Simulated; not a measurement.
# The cost of calculations on CH3BeSe

CH3BeSe (SMILES [BeH-]1[CH2][Se]1) has 6 atoms, and is taken here with a charge of −1 and with spin multiplicity 1. A run at the CCSD(T)/def2-SVPD level (97 basis functions) took 12 s, on 1 thread of an Arm Neoverse V1.

Neighbour distances include: C–Se 2.07 Å, Be–Se 2.18 Å, Be–C 1.70 Å, C–H 1.10 Å. Single points, computed with an electronic-structure code. Hardware for each run: 1 thread of an Arm Neoverse V1.

| Method | Basis | Energy (hartree) | Correlation energy (hartree) | HOMO–LUMO gap (eV) | Wall time | Notes |
| --- | --- | --- | --- | --- | --- | --- |
| PBE0 | def2-TZVPD (143 functions) | −2455.91859 | – | 4.52 | 5.4 s | also forces |
| MP2 | def2-TZVPPD (167 functions) | −2454.68331 | −0.54085 | – | 4.5 s | 10 frozen orbitals |
| CCSD(T) | def2-SVPD (97 functions) | −2454.26753 | −0.48019 | – | 12 s | 10 frozen orbitals |

No ratio to PBE0/def2-TZVPD is drawn for MP2/def2-TZVPPD or CCSD(T)/def2-SVPD, since the runs differ in settings.

Another geometry was used too. Neighbour distances include: C–Se 2.02 Å, Be–Se 2.12 Å, Be–C 1.71 Å, C–H 1.09 Å. Single point, computed with an electronic-structure code. Settings: def2-SVPD (97 functions); no search from other starts. r²SCAN-D4 took 2.5 s on 1 thread of an Arm Neoverse V1. Result: energy −2455.88611 hartree.

The CCSD(T)/def2-SVPD run was launched with `dft run input.yaml --threads 1 --pin off --max-ram 2610MiB --events-out events.jsonl --progress --plain --runs-dir runs`.

Times are wall-clock times, each measured once on a shared host, where other jobs can slow it. The times of the program are those of a development build of December 2026. Unless noted, its times include a search for a lower state from other starts. The results hold for the settings shown, and need not be converged.
